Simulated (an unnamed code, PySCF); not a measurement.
# How long does CCSD(T) take for C2H9NSi3?

C2H9NSi3 (SMILES N#CC([SiH3])([SiH3])[SiH3]) has 15 atoms, and is taken here as neutral and with spin multiplicity 1. A run at the CCSD(T)/def2-SVP level (141 basis functions) needed 12 s in the unnamed code, on 4 threads of an Arm Neoverse V2.

Neighbour distances: Si–C 1.92 Å, C–N 1.15 Å, C–C 1.42 Å, Si–H 1.46 Å. NMR calculations with field gradients, computed with PySCF 2.14.0 (with in-house routines). Settings: density fitting.

| Method | Basis | Mean C shielding (ppm) | Mean H shielding (ppm) | HOMO–LUMO gap (eV) | Notes |
| --- | --- | --- | --- | --- | --- |
| OLYP | pcSseg-1 (168 functions) | 133.7 | 27.55 | 6.30 |  |
| B3LYP | ANO-RCC-VDZP (141 functions) | 133.3 | 27.67 | 7.98 | continuum solvent, chloroform |
| PBE0 | pcSseg-1 (168 functions) | 134.2 | 27.48 | 8.17 | also fields on a grid |

No ratio to OLYP/pcSseg-1 is drawn for B3LYP/ANO-RCC-VDZP or PBE0/pcSseg-1, since the runs differ in hardware or settings.

Another geometry was used too. Neighbour distances: Si–C 1.91 Å, C–N 1.16 Å, C–C 1.44 Å, Si–H 1.49 Å. Single points, computed with the unnamed code. Each one ran with 4 threads of an Arm Neoverse V2.

| Method | Basis | Energy (hartree) | Correlation energy (hartree) | Wall time | Notes |
| --- | --- | --- | --- | --- | --- |
| MP2 | def2-TZVPP (345 functions) | −1003.19012 | −0.89321 | 6.9 s | 18 frozen orbitals |
| CCSD(T) | def2-SVP (141 functions) | −1002.66592 | −0.82805 | 12 s | 18 frozen orbitals |

No ratio is drawn from the two times, since the runs differ in settings.

Neighbour distances: Si–C 1.92 Å, C–N 1.15 Å, C–C 1.42 Å, Si–H 1.46 Å. Single point, run with the unnamed code. Settings: def2-SVP (141 functions); no search from other starts. r²SCAN-D4 took 1.7 s on 4 threads of an Arm Neoverse V2. Result: energy −1004.29533 hartree.

The CCSD(T)/def2-SVP run was launched with `dft run input.yaml --threads 4 --pin off --max-ram 7830MiB --events-out events.jsonl --progress --plain --runs-dir runs`.

Times are wall-clock times, each measured once on a host shared with other jobs, which makes it rough. The times of the unnamed code are those of a development build of December 2026. Unless noted, its times include a search for a lower state from other starts. The results hold for the settings shown, and need not be converged.
